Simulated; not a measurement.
# How long does CCSD(T) take for LiAlNH2?

LiAlNH2 has 5 atoms, and is taken here as neutral and with spin multiplicity 2. A run at the CCSD(T)/def2-TZVPP level (120 basis functions) needed 13 s, on 2 threads of an Intel Xeon Platinum 8559C (Emerald Rapids). Every run below took under a minute.

Neighbour distances include: Al–N 1.75 Å, Li–Al 2.72 Å, Li–N 1.76 Å, Al–H 1.61 Å. Single points, computed with an electronic-structure code. Settings: def2-TZVPP (120 functions); unrestricted. Each one ran with 2 threads of an Intel Xeon Platinum 8559C (Emerald Rapids).
- PBE-D4: 1.1 s; energy −305.70534 hartree
- r²SCAN-D4: 2.4 s; energy −305.86908 hartree
- B3LYP-D4: 1.9 s; energy −305.96665 hartree
- PBE0-D4: 1.6 s; energy −305.73082 hartree
- ωB97M-V: 5.5 s; energy −305.87742 hartree
- CCSD(T) (6 frozen orbitals): 13 s; energy −305.36686 hartree, correlation energy −0.35635 hartree

No ratio to PBE-D4 is drawn for the higher levels, because of different settings or searches for a lower state.

The CCSD(T) run was launched with `dft run in.yaml --threads 2 --pin off --events-out ev --progress --plain --max-ram 4352MiB`.

Times are wall-clock times, each measured once on a shared host, where other jobs can slow it. The times of the program are those of a development build of December 2026. Unless noted, its times include a search for a lower state from other starts. Results belong to these settings; their convergence is not shown here.
